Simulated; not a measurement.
How long does CCSD(T) take for AlSiH4OF?

AlSiH4OF (SMILES O[SiH](F)[AlH2]) has 8 atoms, and is taken here as neutral and with spin multiplicity 1. A run at the CCSD(T)/def2-TZVPP level (202 basis functions) needed 51 s, on 2 threads of an Arm Neoverse V2. Every run below took under a minute.

Neighbour distances include: Al–Si 2.47 Å, Si–F 1.61 Å, Si–O 1.65 Å, Si–H 1.49 Å. Single points, computed with an electronic-structure code. Each run used 2 threads of an Arm Neoverse V2.

Method     Basis                       Energy (hartree)  Correlation energy (hartree)  HOMO–LUMO gap (eV)  Dipole (D)  Wall time  Notes
BLYP-D4    def2-TZVPP (202 functions)  −709.57009        –                             3.45                –           1.8 s
revPBE-D4  def2-TZVPP (202 functions)  −709.41622        –                             3.50                –           1.8 s
B97M-V     def2-TZVPP (202 functions)  −709.39193        –                             3.78                –           8.0 s
r²SCAN-D4  def2-TZVPP (202 functions)  −709.44758        –                             3.96                1.30        4.4 s      also forces
HSE06-D4   def2-TZVPP (202 functions)  −709.14790        –                             4.61                –           2.6 s
PBE0-D4    def2-TZVPP (202 functions)  −709.16850        –                             5.38                –           2.5 s
ωB97X-V    def2-TZVPP (202 functions)  −709.43550        –                             9.61                –           7.5 s
B2PLYP     def2-TZVPP (202 functions)  −709.24354        –                             –                   –           4.3 s      12 frozen orbitals
MP2        cc-pVTZ-DK (184 functions)  −709.53565        −0.68994                      –                   –           21 s       12 frozen orbitals; also forces
RPA@PBE    def2-TZVPP (202 functions)  −708.75262        −1.12936                      –                   –           4.2 s      12 frozen orbitals
CCSD(T)    def2-TZVPP (202 functions)  −708.42139        −0.74113                      –                   –           51 s       12 frozen orbitals

On like hardware and at like settings, B2PLYP/def2-TZVPP took about 2.5 times as long as BLYP-D4/def2-TZVPP, RPA@PBE/def2-TZVPP about 2.4 times and CCSD(T)/def2-TZVPP about 29 times. No ratio to BLYP-D4/def2-TZVPP is drawn for r²SCAN-D4/def2-TZVPP or MP2/cc-pVTZ-DK, since the runs differ in settings.

The CCSD(T)/def2-TZVPP run was launched with:
    dft run in.yaml --threads 2 --pin off --events-out ev --progress --plain --max-ram 4352MiB

Each time is the wall time of a single run on a shared host, where other jobs can slow it. The program was a development build of December 2026, and later builds may differ in speed. Unless noted, its times include a search for a lower state from other starts. The results hold for the settings shown, and need not be converged.
